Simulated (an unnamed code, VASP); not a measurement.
# The cost of calculations on MgS

The system is a slab of composition MgS. A run at the HSE06 level (2 atoms, 6×6×1 k mesh) needed 24 s in the unnamed code, on 4 threads of an Arm Neoverse V2.

Cell: 2 atoms, edges of 4.077, 4.077 and 24.600 Å, angles of 90°, 90° and 120°. Single points with forces and stress, computed with the unnamed code. Settings: no spin polarisation.

| Method | Basis | k mesh | Gap (eV) | Wall time | Hardware | Notes |
| --- | --- | --- | --- | --- | --- | --- |
| PBE | PAW, 420 eV | 6×6×1 | 3.43 | 1.2 s | 4 threads, Arm Neoverse V2 | also fields on a grid |
| r²SCAN | PAW, 500 eV | 12×12×1 | 4.11 | 12 s | 2 threads, Arm Neoverse V2 | also bands on a path |
| HF | PAW, 420 eV | 6×6×1 | 9.47 | 48 s | 1 × NVIDIA H100 + 2 threads, AMD EPYC 7R13 (Zen 3) | also bands on a path and fields on a grid |
| HSE06 | PAW, 420 eV | 6×6×1 | 4.48 | 24 s | 4 threads, Arm Neoverse V2 | also fields on a grid |
| PBE0 | PAW, 420 eV | 6×6×1 | 5.21 | 33 s | 1 × NVIDIA H100 + 2 threads, AMD EPYC 7R13 (Zen 3) | also bands on a path |

On like hardware and at like settings, HSE06 took about 19 times as long as PBE. No ratio to PBE is drawn for r²SCAN or PBE0, since the runs differ in hardware and settings. From PBE to HSE06 the gap goes from 3.43 to 4.48 eV.

The cell is the same as above. Single points with forces and stress, run with VASP 6.6.1. Settings: a 6×6×1 k mesh; no spin polarisation.

| Method | Basis | Gap (eV) | Hardware | Notes |
| --- | --- | --- | --- | --- |
| PBE | PAW (Mg, S), 520 eV | 3.43 | 1 MPI rank, AMD EPYC (Zen 5) | also fields on a grid |
| r²SCAN | PAW (Mg, S), 580 eV | 4.11 | 1 MPI rank, AMD EPYC (Zen 3) |  |
| HF | PAW (Mg, S), 520 eV | 9.38 | 1 MPI rank, Intel Xeon |  |
| HSE06 | PAW (Mg, S), 520 eV | 4.48 | 1 MPI rank, Intel Xeon |  |

From PBE to HSE06 the gap goes from 3.43 to 4.48 eV.

Another structure of this composition, at the start: 2 atoms, edges of 4.099, 4.099 and 24.600 Å, angles of 90°, 90° and 120°. Relaxations of the atoms and part of the cell, computed with the unnamed code. Settings: a 6×6×1 k mesh; no spin polarisation. Hardware for each run: one NVIDIA H100 GPU and 2 threads of an AMD EPYC 7R13 (Zen 3).

| Method | Basis | Gap (eV) | Wall time | Notes |
| --- | --- | --- | --- | --- |
| PBEsol | PAW, 420 eV | 3.40 | 20 s |  |
| r²SCAN | PAW, 500 eV | 4.11 | 20 s | also fields on a grid |

No cost ratio is given, since the runs differ in settings.

The HSE06 (unnamed code) run was launched with `dft run input.yaml --threads 4 --pin off --max-ram 4608MiB --backend cpu --events-out ev --progress --plain --runs-dir out`.

Each time is the wall time of a single run on a host shared with other jobs, which makes it rough. Other jobs may have used the GPU too. The times of the unnamed code are those of a development build of December 2026. Gaps lie between the cell's highest filled and lowest empty level on the k mesh. Results belong to these settings; their convergence is not shown here.
